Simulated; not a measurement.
# What B97M-V and LC-ωPBE cost for CH3GaOS

CH3GaOS (SMILES [OH][GaH][CH]=S) has 7 atoms, and is taken here as neutral and with spin multiplicity 3, which need not be its ground state. A run at the LC-ωPBE/pcseg-2 level (179 basis functions) finished in 20 s, on 2 threads of an Intel Xeon Platinum 8488C (Sapphire Rapids).

Neighbour distances include: Ga–O 1.79 Å, Ga–C 1.97 Å, C–S 1.61 Å, Ga–H 1.56 Å. Single points, computed with an electronic-structure code. Settings: unrestricted. Hardware for each run: 2 threads of an Intel Xeon Platinum 8488C (Sapphire Rapids).

| Method | Basis | Energy (hartree) | Dipole (D) | Wall time | Notes |
| --- | --- | --- | --- | --- | --- |
| B97M-V | aug-cc-pVTZ (270 functions) | −2437.73875 | 0.79 | 2.4 min | also forces |
| LC-ωPBE | pcseg-2 (179 functions) | −2437.80557 | – | 20 s |  |

No cost ratio is given, since the runs differ in settings.

The LC-ωPBE/pcseg-2 run was launched with `dft run in.yaml --threads 2 --pin off --events-out ev --progress --plain --max-ram 4352MiB`.

Each time is the wall time of a single run on a shared host, where other jobs can slow it. The program was a development build of December 2026, and later builds may differ in speed. Unless noted, its times include a search for a lower state from other starts. The results hold for the settings shown, and need not be converged.
